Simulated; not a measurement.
# What MP2 and CCSD(T) cost for C2BFLi

C2BFLi has 5 atoms, and is taken here as neutral and with spin multiplicity 2. A run at the CCSD(T)/def2-SVP level (65 basis functions) needed 8.7 s, on 1 thread of an Arm Neoverse V1.

Neighbour distances include: B–F 1.31 Å, C–C 1.27 Å, B–C 1.46 Å, Li–C 2.00 to 2.08 Å. Single points, computed with an electronic-structure code. Settings: unrestricted. Hardware for each run: 1 thread of an Arm Neoverse V1.

| Method | Basis | Energy (hartree) | Correlation energy (hartree) | Wall time | Notes |
| --- | --- | --- | --- | --- | --- |
| MP2 | def2-TZVPP (143 functions) | −207.97732 | −0.63882 | 6.6 s | 4 frozen orbitals |
| CCSD(T) | def2-SVP (65 functions) | −207.61636 | −0.52797 | 8.7 s | 4 frozen orbitals |

No ratio is drawn from the two times, since the runs differ in settings.

The CCSD(T)/def2-SVP run was launched with `dft run input.yaml --threads 1 --pin off --max-ram 2610MiB --events-out events.jsonl --progress --plain --runs-dir runs`.

Each time is the wall time of a single run on a host shared with other jobs, which makes it rough. The times of the program are those of a development build of December 2026. Unless noted, its times include a search for a lower state from other starts. Results belong to these settings; their convergence is not shown here.
